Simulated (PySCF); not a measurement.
# The cost of calculations on C4H7FSi

C4H7FSi (SMILES FC1CC=C[SiH2]1) has 13 atoms, and is taken here as neutral and with spin multiplicity 1. An NMR calculation at the B3LYP/pcSseg-1 level (144 basis functions) needed 7.4 s in PySCF, on 1 thread of an AMD EPYC 9R45 (Zen 5).

Neighbour distances include: Si–C 1.87 to 1.92 Å, C–F 1.39 Å, C–C 1.34 to 1.53 Å, Si–H 1.49 to 1.50 Å. NMR calculations, computed with PySCF 2.14.0 (with in-house routines). Settings: pcSseg-1 (144 functions); density fitting. Each one ran with 1 thread of an AMD EPYC 9R45 (Zen 5).

| Method | Mean C shielding (ppm) | Mean H shielding (ppm) | HOMO–LUMO gap (eV) | Wall time |
| --- | --- | --- | --- | --- |
| KT3 | 82.5 | 26.67 | 5.28 | 13 s |
| PBE | 72.9 | 26.39 | 5.21 | 13 s |
| B3LYP | 71.9 | 26.73 | 6.90 | 7.4 s |
| PBE0 | 77.9 | 26.55 | 7.33 | 7.2 s |
| WP04 | 65.6 | 27.19 | 6.34 | 7.4 s |

With matching settings and hardware, PBE0 took about 0.57 times as long as PBE. A ratio under one can come from fewer iterations or a quieter host.

Each time is the wall time of a single run on a host shared with other jobs, which makes it rough. The results hold for the settings shown, and need not be converged.
